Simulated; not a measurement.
# The cost of calculations on CH2BO

CH2BO (SMILES [BH-]1=CO1) has 5 atoms, and is taken here with a charge of −1 and with spin multiplicity 1. A run at the r²SCAN-D4/def2-SVPD level (79 basis functions) finished in 1.4 s, on 1 thread of an Arm Neoverse V1. Every run below took under ten seconds.

Neighbour distances include: C–O 1.64 Å, B–O 1.36 Å, B–C 1.47 Å, C–H 1.12 Å. Single points, run with an electronic-structure code. Each run used 1 thread of an Arm Neoverse V1.

| Method | Basis | Energy (hartree) | Wall time | Notes |
| --- | --- | --- | --- | --- |
| r²SCAN-D4 | def2-SVPD (79 functions) | −139.13669 | 1.4 s | no search from other starts |
| HF | STO-3G (17 functions) | −136.50523 | 0.08 s |  |

No ratio is drawn from the two times, since the runs differ in settings.

The r²SCAN-D4/def2-SVPD run was launched with `dft run input.yaml --threads 1 --pin off --max-ram 2610MiB --events-out events.jsonl --progress --plain --runs-dir runs`.

Times are wall-clock times, each measured once on a shared host, where other jobs can slow it. The times of the program are those of a development build of December 2026. Unless noted, its times include a search for a lower state from other starts. Results belong to these settings; their convergence is not shown here.
